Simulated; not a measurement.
# What HF and r²SCAN cost for PH2SeS

PH2SeS (SMILES [PH]S[SeH]) has 5 atoms, and is taken here as neutral and with spin multiplicity 2. A run at the r²SCAN-D4/def2-SVP level (78 basis functions) needed 2.2 s, on 1 thread of an Intel Xeon 6975P-C (Granite Rapids). Every run below took under ten seconds.

Neighbour distances: Se–S 2.22 Å, P–S 2.08 Å, Se–H 1.46 Å, P–H 1.40 Å. Single points, run with an electronic-structure code. Settings: unrestricted. Each one ran with 1 thread of an Intel Xeon 6975P-C (Granite Rapids).
- r²SCAN-D4 (def2-SVP, 78 functions; no search from other starts): 2.2 s; energy −3141.69704 hartree
- HF (STO-3G, 38 functions): 0.32 s; energy −3104.79155 hartree

No ratio is drawn from the two times, since the runs differ in settings.

The r²SCAN-D4/def2-SVP run was launched with `dft run input.yaml --threads 1 --pin off --max-ram 2610MiB --events-out events.jsonl --progress --plain --runs-dir runs`.

Each time is the wall time of a single run on a shared host, where other jobs can slow it. The times of the program are those of a development build of December 2026. Unless noted, its times include a search for a lower state from other starts. The results hold for the settings shown, and need not be converged.
